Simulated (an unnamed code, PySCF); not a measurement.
# C4H5FN2 at 6 levels of theory: results, times and hardware

C4H5FN2 (SMILES Cn1ccnc1F) has 12 atoms, and is taken here as neutral and with spin multiplicity 1. A run at the CCSD(T)/def2-SVP level (123 basis functions) needed 35 s in the unnamed code, on 2 threads of an Intel Xeon at 2.7 GHz.

Neighbour distances: C–F 1.33 Å, C–N 1.29 to 1.44 Å, C–C 1.36 Å, C–H 1.07 to 1.09 Å. NMR calculations, run with PySCF 2.14.0 (with in-house routines). Settings: density fitting.

| Method | Basis | Mean C shielding (ppm) | Mean H shielding (ppm) | HOMO–LUMO gap (eV) | Notes |
| --- | --- | --- | --- | --- | --- |
| OPBE | pcSseg-1 (144 functions) | 84.0 | 26.62 | 5.41 | continuum solvent, water; also field gradients |
| CAM-B3LYP | 6-31++G** (156 functions) | 94.2 | 26.98 | 8.12 |  |
| PBE0 | pcSseg-1 (144 functions) | 77.7 | 26.84 | 7.30 | also field gradients |

No ratio to OPBE/pcSseg-1 is drawn for CAM-B3LYP/6-31++G** or PBE0/pcSseg-1, since the runs differ in hardware and settings.

Another geometry was used too. Neighbour distances: C–F 1.32 Å, C–N 1.30 to 1.45 Å, C–C 1.38 Å, C–H 1.09 to 1.10 Å. Single points, run with the unnamed code. Each one ran with 2 threads of an Intel Xeon at 2.7 GHz.

| Method | Basis | Energy (hartree) | Correlation energy (hartree) | Wall time | Notes |
| --- | --- | --- | --- | --- | --- |
| MP2 | def2-TZVPP (287 functions) | −364.12999 | −1.28913 | 17 s | 7 frozen orbitals |
| CCSD(T) | def2-SVP (123 functions) | −363.53195 | −1.10895 | 35 s | 7 frozen orbitals |

No cost ratio is given, since the runs differ in settings.

Neighbour distances: C–F 1.33 Å, C–N 1.29 to 1.44 Å, C–C 1.36 Å, C–H 1.07 to 1.09 Å. Single point, computed with the unnamed code. Settings: def2-SVP (123 functions); no search from other starts. r²SCAN-D4 took 2.8 s on 2 threads of an Intel Xeon at 2.7 GHz. Result: energy −364.30341 hartree.

The CCSD(T)/def2-SVP run was launched with `dft run input.yaml --threads 2 --pin off --max-ram 4350MiB --events-out events.jsonl --progress --plain --runs-dir runs`.

Each time is the wall time of a single run on a shared host, where other jobs can slow it. The times of the unnamed code are those of a development build of December 2026. Unless noted, its times include a search for a lower state from other starts. Results belong to these settings; their convergence is not shown here.
